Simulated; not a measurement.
# How long does r²SCAN take for SnSiNHCl?

SnSiNHCl (SMILES [Cl].[NH]1[Si][Sn]1) has 5 atoms, and is taken here as neutral and with spin multiplicity 2. A run at the r²SCAN-D4/def2-SVP level (81 basis functions) finished in 5.1 s, on 1 thread of an Intel Xeon at 2.7 GHz. Every run below took under a minute.

Neighbour distances: Sn–Si 2.69 Å, Sn–N 2.06 Å, Si–N 1.68 Å, N–H 1.08 Å. No bond of normal length joins Cl and SnSiNH, which come within 1.77 Å. Single points, run with an electronic-structure code. Settings: unrestricted. Each one ran with 1 thread of an Intel Xeon at 2.7 GHz.
- r²SCAN-D4 (def2-SVP, 81 functions; no search from other starts; core potential): 5.1 s; energy −1019.02371 hartree
- HF (STO-3G, 51 functions): 9.9 s; energy −6757.72411 hartree

No cost ratio is given, since the runs differ in settings. ⟨S²⟩ of the unrestricted determinant reaches 0.92, against 0.75 for a pure spin state.

The r²SCAN-D4/def2-SVP run was launched with `dft run input.yaml --threads 1 --pin off --max-ram 2610MiB --events-out events.jsonl --progress --plain --runs-dir runs`.

Times are wall-clock times, each measured once on a shared host, where other jobs can slow it. The program was a development build of December 2026, and later builds may differ in speed. Unless noted, its times include a search for a lower state from other starts. The results hold for the settings shown, and need not be converged.
